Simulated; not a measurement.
# Timings for EuSe: PBE and r²SCAN

The system is a crystal of composition EuSe. A run at the r²SCAN level (4 atoms, 8×8×6 k mesh) took 80 s, on 2 threads of an Arm Neoverse V2. Every run below took under five minutes.

Cell: 4 atoms, space group P6_3/mmc, edges of 4.206, 4.206 and 7.484 Å, angles of 90°, 90° and 120°, 28.66 Å³ per atom. Single points with forces and stress, run with an electronic-structure code. Settings: an 8×8×6 k mesh. Each one ran with 2 threads of an Arm Neoverse V2.
- PBE (plane waves to 420 eV with PAW; no spin polarisation): 12 s; no gap, pressure −4.7 GPa
- r²SCAN (plane waves to 500 eV with PAW; spin-polarised; also populations and fields on a grid): 80 s; no gap, pressure 0.3 GPa, net moment 14.00 μB

No cost ratio is given, since the runs differ in settings.

The r²SCAN run was launched with `dft run input.yaml --threads 2 --pin off --max-ram 2662MiB --backend cpu --events-out ev --progress --plain --runs-dir out`.

Times are wall-clock times, each measured once on a shared host, where other jobs can slow it. The program was a development build of December 2026, and later builds may differ in speed. With spin, its times can include a search for a lower state. The results hold for the settings shown, and need not be converged.
